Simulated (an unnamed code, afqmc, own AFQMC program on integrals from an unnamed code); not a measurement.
# H2O: results and run times by method

H2O has 3 atoms, and is taken here as neutral and with spin multiplicity 3, which need not be its ground state. A run at the CCSDT(Q)/cc-pVTZ level (58 basis functions) finished in 45 s in the unnamed code, on 1 thread of an Arm Neoverse V1.

Neighbour distances: H–H 0.74 Å. No bond of normal length joins H2 and O, which come within 1.22 Å. The geometry need not be a minimum. Single points, computed with the unnamed code.

| Method | Basis | Energy (hartree) | Correlation energy (hartree) | Wall time | Hardware | Notes |
| --- | --- | --- | --- | --- | --- | --- |
| PBE | cc-pVTZ (58 functions) | −76.16292 | – | 1.5 s | 1 thread, Arm Neoverse V1 | unrestricted |
| r²SCAN | cc-pVTZ (58 functions) | −76.21314 | – | 1.2 s | 1 thread, Arm Neoverse V1 | unrestricted |
| HF | cc-pVTZ (58 functions) | −75.89147 | – | 0.81 s | 1 thread, Arm Neoverse V1 | unrestricted |
| B3LYP | cc-pVTZ (58 functions) | −76.25412 | – | 0.70 s | 1 thread, Arm Neoverse V1 | unrestricted |
| PBE0 | cc-pVTZ (58 functions) | −76.16520 | – | 0.66 s | 1 thread, Arm Neoverse V1 | unrestricted |
| ωB97M-V | cc-pVTZ (58 functions) | −76.21086 | – | 3.1 s | 1 thread, Arm Neoverse V1 | unrestricted |
| B2PLYP | cc-pVTZ (58 functions) | −76.19438 | – | 1.6 s | 1 thread, Arm Neoverse V1 | 1 frozen orbital; unrestricted |
| MP2 | def2-mTZVP (30 functions) | −76.03584 | −0.14706 | 0.27 s | 1 thread, Arm Neoverse V1 | 1 frozen orbital; unrestricted |
| RPA@PBE | cc-pVTZ (58 functions) | −76.24784 | −0.37561 | 1.8 s | 1 thread, Arm Neoverse V1 | 1 frozen orbital; unrestricted |
| FIC-NEVPT4(SD)(4,6) | 6-31G (13 functions) | −75.94125 | – | 2.1 s | 1 thread, Arm Neoverse N1 | frozen core; restricted open-shell |
| CCSD(T) | cc-pVTZ (58 functions) | −76.11585 | −0.22438 | 1.6 s | 1 thread, Arm Neoverse V1 | 1 frozen orbital; unrestricted |
| CCSD(T) | def2-QZVPP (117 functions) | −76.13961 | −0.24046 | 3.5 s | 1 × NVIDIA H100 + 1 thread, AMD EPYC 7R13 (Zen 3) | 1 frozen orbital; unrestricted |
| CCSDT | 6-31G (13 functions) | −75.99199 | −0.09440 | 2.0 s | 1 thread, Arm Neoverse N1 | 1 frozen orbital; unrestricted; scalar-relativistic; also forces |
| CCSDT(Q) | cc-pVTZ (58 functions) | −76.11652 | −0.22505 | 45 s | 1 thread, Arm Neoverse V1 | 1 frozen orbital; unrestricted |
| CCSDTQ | cc-pVDZ (24 functions) | −76.03738 | −0.17112 | 7.5 s | 1 × NVIDIA H100 + 2 threads, AMD EPYC 7R13 (Zen 3) | 1 frozen orbital; unrestricted |
| full CI | cc-pVDZ (24 functions) | −76.03732 | – | 2.7 s | 1 × NVIDIA H100 + 2 threads, AMD EPYC 7R13 (Zen 3) | 1 frozen orbital; restricted open-shell |

No ratio to PBE/cc-pVTZ is drawn for the higher levels, because of different hardware or settings or searches for a lower state. CCSDT(Q)/cc-pVTZ lies 0.67 millihartree below CCSD(T)/cc-pVTZ.

The geometry is the same as above. Single point, run with afqmc (an in-house AFQMC program). Settings: cc-pVTZ (58 functions); unrestricted; 8 correlated electrons; integrals made beforehand. AFQMC/CISD (phaseless, with the CISD trial state; statistical error 0.05 millihartree) result: energy −76.11621 hartree.

The CCSDT(Q)/cc-pVTZ run was launched with `dft run in.yaml --threads 1 --pin off --events-out ev --progress --plain --max-ram 2393MiB`.

Times are wall-clock times, each measured once on a shared host, where other jobs can slow it. Other jobs may have used the GPU too. The times of the unnamed code are those of a development build of December 2026. Unless noted, its times include a search for a lower state from other starts. Results belong to these settings; their convergence is not shown here.
